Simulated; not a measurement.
What PBE and HSE06 cost for HoAuF4

The system is a periodic cell of composition HoAuF4. A run at the HSE06 level (6 atoms, 4×4×2 k mesh) finished in 28 min, on 1 thread of an Intel Xeon 6975P-C (Granite Rapids).

Cell: 6 atoms, edges of 4.328, 4.328 and 8.226 Å, angles of 96.9°, 96.2° and 89.8°, 25.35 Å³ per atom. Single points, run with an electronic-structure code. Settings: plane waves to 690 eV with PAW (another set); no spin polarisation. Hardware for each run: 1 thread of an Intel Xeon 6975P-C (Granite Rapids).

Method  k mesh  Gap (eV)  Pressure (GPa)  Largest force (eV/Å)  Wall time  Notes
PBE     6×6×4   2.76      –               –                     20 s       started from an earlier run; also analysis of states
HSE06   4×4×2   4.24      −0.7            0.084                 28 min     also forces, stress, bands on a path, DOS, populations and fields on a grid

No cost ratio is given, since the runs differ in settings.

The HSE06 run was launched with:
    dft run input.yaml --threads 1 --pin off --max-ram 2816MiB --backend cpu --events-out ev --progress --plain --runs-dir out

Each time is the wall time of a single run on a host shared with other jobs, which makes it rough. The times of the program are those of a development build of December 2026. Gaps are read on the k mesh, which can miss the band edges. The results hold for the settings shown, and need not be converged.
